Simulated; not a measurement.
C4H14N2Si at 11 levels of theory: results, times and hardware

C4H14N2Si has 21 atoms, and is taken here with a charge of −1 and with spin multiplicity 2. A run at the CCSD(T)/def2-SVP level (172 basis functions) took 2.9 min, on 8 threads of an Arm Neoverse V2. Every run below took under five minutes.

Neighbour distances: Si–N 1.83 Å, C–N 1.42 Å, Si–H 1.59 Å, C–H 1.10 to 1.12 Å. Single points, run with an electronic-structure code. Settings: def2-SVP (172 functions); unrestricted. Each one ran with 8 threads of an Arm Neoverse V2.

Method   Energy (hartree)  Correlation energy (hartree)  Wall time  Notes
PBE      −559.00309        –                             2.0 s
SVWN5    −555.95192        –                             1.2 s
r²SCAN   −559.32597        –                             4.8 s
HF       −557.08858        –                             1.5 s
B3LYP    −559.54165        –                             3.0 s
PBE0-D4  −559.09124        –                             3.0 s
ωB97M-V  −559.33341        –                             10 s
B2PLYP   −559.06547        –                             3.9 s      11 frozen orbitals
MP2      −558.12613        −1.03755                      1.9 s      11 frozen orbitals
RPA@PBE  −558.76658        −1.74675                      4.2 s      11 frozen orbitals
CCSD(T)  −558.25203        −1.16346                      2.9 min    11 frozen orbitals

No ratio to PBE is drawn for the higher levels, because of different settings or searches for a lower state. MP2 gives 89 % of the correlation energy of CCSD(T).

The CCSD(T) run was launched with:
    dft run job.yaml --threads 8 --pin off --max-ram 17400MiB --events-out events.jsonl --progress --plain --runs-dir runs

Times are wall-clock times, each measured once on a shared host, where other jobs can slow it. The program was a development build of December 2026, and later builds may differ in speed. Unless noted, its times include a search for a lower state from other starts. Results belong to these settings; their convergence is not shown here.
